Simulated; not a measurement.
# The cost of calculations on C8H24Si3

C8H24Si3 has 35 atoms, and is taken here with a charge of +1 and with spin multiplicity 2. A run at the PBE0-D4/def2-TZVP level (503 basis functions) finished in 7.0 s, on one NVIDIA H100 GPU and 2 threads of an AMD EPYC 7R13 (Zen 3). Every run below took under a minute.

Neighbour distances: Si–Si 2.36 Å, Si–C 1.90 to 1.91 Å, C–H 1.11 Å. Single points, computed with an electronic-structure code. Settings: unrestricted; no search from other starts.

| Method | Basis | Energy (hartree) | Wall time | Hardware | Notes |
| --- | --- | --- | --- | --- | --- |
| PBE-D4 | def2-TZVP (503 functions) | −1186.85432 | 4.9 s | 1 × NVIDIA H100 + 2 threads, AMD EPYC 7R13 (Zen 3) | density fitting; started from an earlier run |
| PBE0-D4 | def2-SVP (286 functions) | −1186.35183 | 59 s | 6 threads, Intel Xeon at 2.5 GHz |  |
| PBE0-D4 | def2-TZVP (503 functions) | −1186.99628 | 7.0 s | 1 × NVIDIA H100 + 2 threads, AMD EPYC 7R13 (Zen 3) | density fitting |

No ratio to PBE-D4/def2-TZVP is drawn for PBE0-D4/def2-SVP or PBE0-D4/def2-TZVP, since the runs differ in hardware or settings.

The PBE0-D4/def2-TZVP run was launched with `dft run in.yaml --threads 2 --pin off --events-out ev --progress --plain --max-ram 32768MiB --backend cuda --devices 0, --max-vram 18GiB`.

Times are wall-clock times, each measured once on a host shared with other jobs, which makes it rough. Other jobs may have used the GPU too. The program was a development build of December 2026, and later builds may differ in speed. Results belong to these settings; their convergence is not shown here.
